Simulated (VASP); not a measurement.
What PBEsol and r²SCAN cost for Sc

The system is a crystal of composition Sc. A relaxation of cell and atoms at the r²SCAN level (1 atom, 14×14×14 k mesh) finished in 4.6 min in VASP, with 1 MPI rank on an Intel Xeon Platinum 8375C (Ice Lake). Every run below took under five minutes.

Starting cell: 1 atom, space group Pm-3m, edges of 2.970 Å, angles of 90°, 26.21 Å³ per atom. Relaxations of cell and atoms, computed with VASP 6.6.1. Settings: plane waves to 600 eV with PAW (Sc_sv); no spin polarisation.

Method  k mesh    Relaxed volume (Å³/atom)  Gap (eV)  Wall time  Hardware
PBEsol  18×18×18  24.77                     none      29 s       1 MPI rank, Intel Xeon 6975P-C (Granite Rapids)
r²SCAN  14×14×14  25.84                     none      4.6 min    1 MPI rank, Intel Xeon Platinum 8375C (Ice Lake)

No cost ratio is given, since the runs differ in hardware and settings. The time of r²SCAN includes a first step with PBE, which took 25 s. A busy host probably lengthened the run of r²SCAN.

Each step of the r²SCAN run was launched with:
    mpirun -np 1 vasp_std > vasp.out

Times are wall-clock times, each measured once on a host shared with other jobs, which makes it rough. The results hold for the settings shown, and need not be converged.
